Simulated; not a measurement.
# ScAlTe3 at 2 levels of theory: results, times and hardware

The system is a crystal of composition ScAlTe3. A relaxation of cell and atoms at the r²SCAN+rVV10 level (10 atoms, 4×4×4 k mesh) took 2.2 min, on 4 threads of an Arm Neoverse V1.

Starting cell: 10 atoms, space group R3c, edges of 7.576 Å, angles of 56.2°, 28.08 Å³ per atom. Relaxation of cell and atoms, run with an electronic-structure code. Settings: plane waves to 500 eV with PAW; a 4×4×4 k mesh; no spin polarisation. r²SCAN+rVV10 took 2.2 min on 4 threads of an Arm Neoverse V1. Result: relaxed volume 28.63 Å³/atom, gap 0.85 eV.

Starting cell: 10 atoms, space group R3c, edges of 7.599 Å, angles of 58.7°, 30.13 Å³ per atom. Relaxation of cell and atoms, computed with an electronic-structure code. Settings: plane waves to 420 eV with PAW; a 4×4×4 k mesh; no spin polarisation. PBEsol took 64 s on 4 threads of an Arm Neoverse V1. Result: relaxed volume 28.08 Å³/atom, gap 0.48 eV.

The r²SCAN+rVV10 run was launched with `dft run input.yaml --threads 4 --pin off --max-ram 4608MiB --backend cpu --events-out ev --progress --plain --runs-dir out`.

Times are wall-clock times, each measured once on a shared host, where other jobs can slow it. The times of the program are those of a development build of December 2026. Gaps are read on the k mesh, which can miss the band edges. The results hold for the settings shown, and need not be converged.
